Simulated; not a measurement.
# Timings for LiGeO3: r²SCAN and PBE0

LiGeO3 has 5 atoms, and is taken here with a charge of −1 and with spin multiplicity 3, which need not be its ground state. A run at the PBE0/def2-TZVPD level (191 basis functions) needed 98 s, on 2 threads of an Arm Neoverse V2. Every run below took under five minutes.

Neighbour distances: Ge–O 1.68 to 1.75 Å, Li–Ge 2.35 Å, Li–O 1.82 Å. Single point, computed with an electronic-structure code. Settings: def2-TZVPD (191 functions); unrestricted. PBE0 took 98 s on 2 threads of an Arm Neoverse V2. Result: energy −2309.78932 hartree.

Another geometry was used too. Neighbour distances: Ge–O 1.61 to 1.70 Å, Li–Ge 2.38 Å, Li–O 1.83 Å. Single point, computed with an electronic-structure code. Settings: def2-SVPD (119 functions); unrestricted; no search from other starts. r²SCAN-D4 took 7.2 s on 2 threads of an Arm Neoverse V2. Result: energy −2309.67532 hartree.

The PBE0/def2-TZVPD run was launched with `dft run input.yaml --threads 2 --pin off --max-ram 4350MiB --events-out events.jsonl --progress --plain --runs-dir runs`.

Times are wall-clock times, each measured once on a host shared with other jobs, which makes it rough. The times of the program are those of a development build of December 2026. Unless noted, its times include a search for a lower state from other starts. The results hold for the settings shown, and need not be converged.
